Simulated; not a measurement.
# How long does r²SCAN take for Ni2TeF4?

The system is a crystal of composition Ni2TeF4. A run at the r²SCAN level (7 atoms, 8×8×6 k mesh) took 4.6 min, on 1 thread of an Intel Xeon Platinum 8375C (Ice Lake). Every run below took under five minutes.

Cell: 7 atoms, space group P4mm, edges of 4.412, 4.412 and 4.807 Å, angles of 90°, 13.36 Å³ per atom. Single points with forces, stress and populations, computed with an electronic-structure code. Settings: spin-polarised. Hardware for each run: 1 thread of an Intel Xeon Platinum 8375C (Ice Lake).

| Method | Basis | k mesh | Gap (eV) | Pressure (GPa) | Largest force (eV/Å) | Net moment (μB) | Wall time |
| --- | --- | --- | --- | --- | --- | --- | --- |
| PBE | PAW, 420 eV | 6×6×4 | none | −0.1 | 0.053 | 1.80 | 45 s |
| r²SCAN | PAW, 500 eV | 8×8×6 | none | −2.0 | 0.327 | 2.68 | 4.6 min |

No ratio is drawn from the two times, since the runs differ in settings.

The r²SCAN run was launched with `dft run input.yaml --threads 1 --pin off --max-ram 2560MiB --backend cpu --events-out ev --progress --plain --runs-dir out`.

Each time is the wall time of a single run on a shared host, where other jobs can slow it. The times of the program are those of a development build of December 2026. With spin, its times can include a search for a lower state. Some runs may not have reached the lowest state. Results belong to these settings; their convergence is not shown here.
